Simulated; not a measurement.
What r²SCAN and CCSD(T) cost for C5H5NOSi

C5H5NOSi (SMILES C#Cc1ncoc1[SiH3]) has 13 atoms, and is taken here as neutral and with spin multiplicity 1. A run at the CCSD(T)/def2-SVP level (141 basis functions) took 1.7 min, on 2 threads of an AMD EPYC (Zen 3). Every run below took under five minutes.

Neighbour distances include: Si–C 1.88 Å, C–O 1.35 to 1.37 Å, C–N 1.29 to 1.39 Å, C–C 1.21 to 1.42 Å. Single points, run with an electronic-structure code. Each run used 2 threads of an AMD EPYC (Zen 3).

Method   Basis                       Energy (hartree)  Correlation energy (hartree)  Wall time  Notes
MP2      def2-TZVPP (329 functions)  −611.84987        −1.31426                      40 s       12 frozen orbitals
CCSD(T)  def2-SVP (141 functions)    −611.22796        −1.16263                      1.7 min    12 frozen orbitals

No cost ratio is given, since the runs differ in settings.

Another geometry was used too. Neighbour distances include: Si–C 1.87 Å, C–O 1.34 to 1.36 Å, C–N 1.29 to 1.37 Å, C–C 1.20 to 1.41 Å. Single point, computed with an electronic-structure code. Settings: def2-SVP (141 functions); no search from other starts. r²SCAN-D4 took 6.6 s on 2 threads of an AMD EPYC (Zen 3). Result: energy −612.37533 hartree, HOMO–LUMO gap 4.36 eV.

The CCSD(T)/def2-SVP run was launched with:
    dft run input.yaml --threads 2 --pin off --max-ram 5220MiB --events-out events.jsonl --progress --plain --runs-dir runs

Each time is the wall time of a single run on a shared host, where other jobs can slow it. The program was a development build of December 2026, and later builds may differ in speed. Unless noted, its times include a search for a lower state from other starts. The results hold for the settings shown, and need not be converged.
